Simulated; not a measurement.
# The cost of calculations on C3H4S

C3H4S (SMILES C1=CSC1) has 8 atoms, and is taken here as neutral and with spin multiplicity 1. A run at the CCSD(T)/def2-TZVP level (154 basis functions) finished in 34 s, on 2 threads of an Intel Xeon at 2.5 GHz (Skylake/Cascade Lake). Every run below took under a minute.

Neighbour distances: C–S 1.76 to 1.85 Å, C–C 1.33 to 1.50 Å, C–H 1.07 to 1.09 Å. Single points, computed with an electronic-structure code. Each run used 2 threads of an Intel Xeon at 2.5 GHz (Skylake/Cascade Lake).
- r²SCAN-D4 (def2-SVP, 80 functions; no search from other starts): 1.7 s; energy −514.54835 hartree
- HF (STO-3G, 28 functions): 0.29 s; energy −507.65143 hartree

No ratio is drawn from the two times, since the runs differ in settings.

Another geometry was used too. Neighbour distances: C–S 1.78 to 1.87 Å, C–C 1.36 to 1.51 Å, C–H 1.10 to 1.11 Å. Single point, run with an electronic-structure code. Settings: def2-TZVP (154 functions). CCSD(T) (8 frozen orbitals) took 34 s on 2 threads of an Intel Xeon at 2.5 GHz (Skylake/Cascade Lake). Result: energy −514.17083 hartree, correlation energy −0.71703 hartree.

The CCSD(T)/def2-TZVP run was launched with `dft run input.yaml --threads 2 --pin off --max-ram 4350MiB --events-out events.jsonl --progress --plain --runs-dir runs`.

Each time is the wall time of a single run on a shared host, where other jobs can slow it. The program was a development build of December 2026, and later builds may differ in speed. Unless noted, its times include a search for a lower state from other starts. The results hold for the settings shown, and need not be converged.
